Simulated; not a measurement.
The cost of calculations on AlN2H4Cl

AlN2H4Cl (SMILES N[NH][AlH][Cl]) has 8 atoms, and is taken here as neutral and with spin multiplicity 1. A run at the CCSD(T)/def2-SVP level (84 basis functions) needed 3.9 s, on 2 threads of an Intel Xeon Platinum 8375C (Ice Lake).

Neighbour distances include: Al–Cl 2.11 Å, Al–N 1.78 Å, N–N 1.41 Å, Al–H 1.58 Å. Single points, computed with an electronic-structure code. Each run used 2 threads of an Intel Xeon Platinum 8375C (Ice Lake).

Method   Basis                       Energy (hartree)  Correlation energy (hartree)  Wall time  Notes
MP2      def2-TZVPP (202 functions)  −813.46615        −0.69012                      5.1 s      12 frozen orbitals
CCSD(T)  def2-SVP (84 functions)     −812.98622        −0.58719                      3.9 s      12 frozen orbitals

No cost ratio is given, since the runs differ in settings.

Another geometry was used too. Neighbour distances include: Al–Cl 2.02 Å, Al–N 1.79 Å, N–N 1.45 Å, Al–H 1.53 Å. Single point, computed with an electronic-structure code. Settings: def2-SVP (84 functions); no search from other starts. r²SCAN-D4 took 1.3 s on 2 threads of an Intel Xeon Platinum 8375C (Ice Lake). Result: energy −814.16725 hartree, HOMO–LUMO gap 4.36 eV.

The CCSD(T)/def2-SVP run was launched with:
    dft run input.yaml --threads 2 --pin off --max-ram 5220MiB --events-out events.jsonl --progress --plain --runs-dir runs

Each time is the wall time of a single run on a host shared with other jobs, which makes it rough. The times of the program are those of a development build of December 2026. Unless noted, its times include a search for a lower state from other starts. The results hold for the settings shown, and need not be converged.
